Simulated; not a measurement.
# How long does r²SCAN take for Cs3ScBr6?

The system is a crystal of composition Cs3ScBr6. A run at the r²SCAN level (10 atoms, 4×4×4 k mesh) finished in 89 s, on 2 threads of an Intel Xeon at 2.5 GHz (Skylake/Cascade Lake).

Cell: 10 atoms, space group Fm-3m, edges of 8.594 Å, angles of 60°, 44.89 Å³ per atom. Single points with forces, stress, Bader charges and fields on a grid, run with an electronic-structure code. Settings: no spin polarisation.
- PBE (plane waves to 420 eV with PAW; 6×6×6 mesh): 83 s on 1 thread of an Arm Neoverse V1; gap 3.33 eV, pressure 0.0 GPa, largest force 0.016 eV/Å
- r²SCAN (plane waves to 500 eV with PAW; 4×4×4 mesh): 89 s on 2 threads of an Intel Xeon at 2.5 GHz (Skylake/Cascade Lake); gap 3.75 eV, pressure −0.5 GPa, largest force 0.065 eV/Å

No cost ratio is given, since the runs differ in hardware and settings.

Starting cell: 10 atoms, space group Fm-3m, edges of 8.395 Å, angles of 60°, 41.83 Å³ per atom. Relaxation of cell and atoms, computed with an electronic-structure code. Settings: plane waves to 500 eV with PAW; a 4×4×4 k mesh; no spin polarisation. r²SCAN+rVV10 took 3.2 min on 4 threads of an Intel Xeon at 2.5 GHz (Skylake/Cascade Lake). Result: relaxed volume 41.93 Å³/atom, gap 3.82 eV.

The r²SCAN run was launched with `dft run input.yaml --threads 2 --pin off --max-ram 4096MiB --backend cpu --events-out ev --progress --plain --runs-dir out`.

Times are wall-clock times, each measured once on a shared host, where other jobs can slow it. The times of the program are those of a development build of December 2026. Gaps are read on the k mesh, which can miss the band edges. The results hold for the settings shown, and need not be converged.
